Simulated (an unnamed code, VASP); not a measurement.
Zn3Al6Se3 at 2 levels of theory: results, times and hardware

The system is an interface cell of composition Zn3Al6Se3. A relaxation of the atoms and part of the cell at the r²SCAN level (12 atoms, 9×9×2 k mesh) needed 6.5 min in the unnamed code, on 8 threads of an Intel Xeon at 2.1 GHz (Emerald Rapids).

Cell: 12 atoms, edges of 4.053, 4.053 and 15.631 Å, angles of 90°. Single point with forces and stress, computed with VASP 6.6.1. Settings: plane waves to 400 eV with PAW (Al, Se, Zn); a 9×9×2 k mesh; no spin polarisation; PBE with 1 MPI rank on an Intel Xeon. Result: no gap, largest force 0.012 eV/Å.

Another structure of this composition, at the start: 12 atoms, edges of 4.006, 4.006 and 15.041 Å, angles of 90°. Relaxation of the atoms and part of the cell, run with the unnamed code. Further output: populations and fields on a grid. Settings: plane waves to 500 eV with PAW; a 9×9×2 k mesh; no spin polarisation. r²SCAN took 6.5 min on 8 threads of an Intel Xeon at 2.1 GHz (Emerald Rapids). Result: no gap.

The r²SCAN run was launched with:
    dft run input.yaml --threads 8 --pin off --max-ram 20480MiB --backend cpu --events-out ev --progress --plain --runs-dir out

Each time is the wall time of a single run on a host shared with other jobs, which makes it rough. The times of the unnamed code are those of a development build of December 2026. The results hold for the settings shown, and need not be converged.
